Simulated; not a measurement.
# Timings for Au6Ag: PBE, RPA@PBE and more

Au6Ag has 7 atoms, and is taken here with a charge of −1 and with spin multiplicity 1. A run at the RPA@PBE/def2-TZVPD level (298 basis functions) needed 45 s, on 4 threads of an Arm Neoverse V1, building on an earlier run. Every run below took under a minute.

Neighbour distances: Au–Au 2.69 to 3.23 Å, Au–Ag 2.71 to 2.97 Å. Single points, run with an electronic-structure code. Settings: def2-TZVPD (298 functions); no search from other starts; core potential; started from an earlier run. Each one ran with 4 threads of an Arm Neoverse V1.

| Method | Energy (hartree) | Correlation energy (hartree) | HOMO–LUMO gap (eV) | Wall time | Notes |
| --- | --- | --- | --- | --- | --- |
| PBE-D4 | −962.04880 | – | 1.36 | 12 s | also forces |
| r²SCAN-D4 | −962.16683 | – | 1.49 | 26 s |  |
| PBE0-D4 | −961.71615 | – | 2.53 | 27 s |  |
| r²SCAN0-D4 | −961.73314 | – | 2.63 | 38 s |  |
| r²SCANh-D4 | −961.99149 | – | 1.95 | 36 s |  |
| MP2 | −958.36400 | −3.32142 | – | 27 s | no frozen orbitals |
| RPA@PBE | −958.95767 | −4.09239 | – | 45 s | no frozen orbitals |

No ratio to PBE-D4 is drawn for the higher levels, since the runs differ in settings.

The RPA@PBE run was launched with `dft run in.yaml --threads 4 --pin off --events-out ev --progress --plain --max-ram 4787MiB`.

Times are wall-clock times, each measured once on a shared host, where other jobs can slow it. The program was a development build of December 2026, and later builds may differ in speed. Results belong to these settings; their convergence is not shown here.
